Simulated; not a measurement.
The cost of calculations on C2H6AlFO

C2H6AlFO (SMILES [CH3][Al]([F])[CH2]O) has 11 atoms, and is taken here as neutral and with spin multiplicity 1. A run at the CCSD(T)/def2-TZVPP level (250 basis functions) finished in 2.2 min, on 4 threads of an Arm Neoverse V1. Every run below took under five minutes.

Neighbour distances include: Al–F 1.66 Å, Al–C 1.94 to 1.97 Å, C–O 1.43 Å, O–H 0.96 Å. Single points, run with an electronic-structure code. Hardware for each run: 4 threads of an Arm Neoverse V1.

Method     Basis                       Energy (hartree)  Correlation energy (hartree)  HOMO–LUMO gap (eV)  Dipole (D)  Wall time  Notes
PBE-D4     def2-TZVPP (250 functions)  −497.09084        –                             4.33                1.78        2.1 s      also forces
r²SCAN-D4  def2-TZVPP (250 functions)  −497.35628        –                             4.95                1.78        4.1 s      also forces
B3LYP-D4   def2-TZVPP (250 functions)  −497.55144        –                             6.08                1.78        3.9 s      also forces
PBE0-D4    def2-TZVPP (250 functions)  −497.12491        –                             6.55                –           2.5 s
ωB97X-V    def2-TZVPP (250 functions)  −497.38656        –                             10.84               –           7.0 s
B2PLYP     def2-TZVPP (250 functions)  −497.21833        –                             –                   –           4.4 s      9 frozen orbitals
MP2        def2-QZVPP (478 functions)  −496.64941        −0.99415                      –                   –           18 s       9 frozen orbitals
CCSD(T)    def2-TZVPP (250 functions)  −496.62183        −0.98618                      –                   –           2.2 min    9 frozen orbitals

At the same numerical settings on the same kind of machine, r²SCAN-D4/def2-TZVPP took about 2.0 times as long as PBE-D4/def2-TZVPP, and B3LYP-D4/def2-TZVPP about 1.9 times. No ratio to PBE-D4/def2-TZVPP is drawn for the other higher levels, since the runs differ in settings.

The CCSD(T)/def2-TZVPP run was launched with:
    dft run in.yaml --threads 4 --pin off --events-out ev --progress --plain --max-ram 10444MiB

Times are wall-clock times, each measured once on a host shared with other jobs, which makes it rough. The program was a development build of December 2026, and later builds may differ in speed. Unless noted, its times include a search for a lower state from other starts. Results belong to these settings; their convergence is not shown here.
